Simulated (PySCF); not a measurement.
C2H6Yb: results and run times by method

C2H6Yb has 9 atoms, and is taken here with a charge of +1 and with spin multiplicity 1. A run at the r²SCAN level (91 basis functions) finished in 6.4 s in PySCF, on 2 threads of an Arm Neoverse V2, building on an earlier run. Every run below took under ten seconds.

Neighbour distances: Yb–C 2.22 Å, C–H 1.11 Å. Single points with forces, computed with PySCF 2.14.0. Settings: Yb lcecp-1-SVP with ECP59, C def2-SVP, H def2-SVP (91 functions); density fitting; 13 f electrons in the core, outside the multiplicity; started from an earlier run. Each one ran with 2 threads of an Arm Neoverse V2.

Method  Energy (hartree)  HOMO–LUMO gap (eV)  Wall time
PBE     −118.78303        2.59                4.6 s
r²SCAN  −118.85898        3.27                6.4 s

No cost ratio is given, because of a start from an earlier run.

The r²SCAN run was launched with:
    OMP_NUM_THREADS=2 python run.py

Each time is the wall time of a single run on a host shared with other jobs, which makes it rough. The results hold for the settings shown, and need not be converged.
